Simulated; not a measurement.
# The cost of calculations on CdGa35N35

The system is a supercell of composition CdGa35N35 with a charge of +1 per cell. A run at the HSE06 level (71 atoms, 1×1×1 shifted k mesh) needed 76 s, on one NVIDIA H100 GPU and 4 threads of an AMD EPYC 7R13 (Zen 3), building on an earlier run. Every run below took under five minutes.

Cell: 71 atoms, edges of 9.656, 9.656 and 10.487 Å, angles of 90°, 90° and 120°, 11.93 Å³ per atom. Single points with forces, computed with an electronic-structure code. Settings: spin-polarised; total moment held. Each run used one NVIDIA H100 GPU and 4 threads of an AMD EPYC 7R13 (Zen 3).
- PBE (plane waves to 420 eV with PAW (an earlier set); 2×2×2 shifted mesh; started from an earlier run; also populations, field gradients and analysis of states): 21 s; gap 0.24 eV, largest force 0.113 eV/Å, net moment 1.00 μB
- r²SCAN (plane waves to 500 eV with PAW (an earlier set); 2×2×2 shifted mesh): 7.5 s; gap 0.52 eV, largest force 0.274 eV/Å, net moment 1.00 μB
- HSE06 (plane waves to 420 eV with PAW (an earlier set); 1×1×1 shifted mesh; started from an earlier run; also populations, field gradients and analysis of states): 76 s; gap 1.21 eV, largest force 0.460 eV/Å, net moment 1.00 μB

No ratio to PBE is drawn for r²SCAN or HSE06, since the runs differ in settings. At one k point in this cell, the results of HSE06 may be off.

Each time is the wall time of a single run on a shared host, where other jobs can slow it. Other jobs may have used the GPU too. The times of the program are those of a development build of December 2026. With spin, its times can include a search for a lower state. Gaps lie between the cell's highest filled and lowest empty level on the k mesh. The 1×1×1 mesh is coarse, and a denser one would cost more. Results belong to these settings; their convergence is not shown here.
